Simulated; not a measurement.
# C6O6Ru2Te2 at 2 levels of theory: results, times and hardware

C6O6Ru2Te2 has 16 atoms, and is taken here with a charge of −1 and with spin multiplicity 2. A run at the PBE0-D4/def2-SVP level (282 basis functions) took 45 s, on 4 threads of an Arm Neoverse V1.

Neighbour distances include: Te–Te 2.74 Å, Ru–Te 2.75 Å, Ru–Ru 2.86 Å, Ru–C 1.88 to 1.90 Å. Single points, computed with an electronic-structure code. Settings: def2-SVP (282 functions); unrestricted; no search from other starts; core potential. Each run used 4 threads of an Arm Neoverse V1.
- PBE-D4 (started from an earlier run): 24 s; energy −1405.14790 hartree
- PBE0-D4: 45 s; energy −1405.00295 hartree

No ratio is drawn from the two times, since the runs differ in settings. The highest filled level lies above zero in at least one run, where the extra charge is then held only by the finite basis.

The PBE0-D4 run was launched with `dft run in.yaml --threads 4 --pin off --events-out ev --progress --plain --max-ram 6963MiB`.

Times are wall-clock times, each measured once on a shared host, where other jobs can slow it. The program was a development build of December 2026, and later builds may differ in speed. Results belong to these settings; their convergence is not shown here.
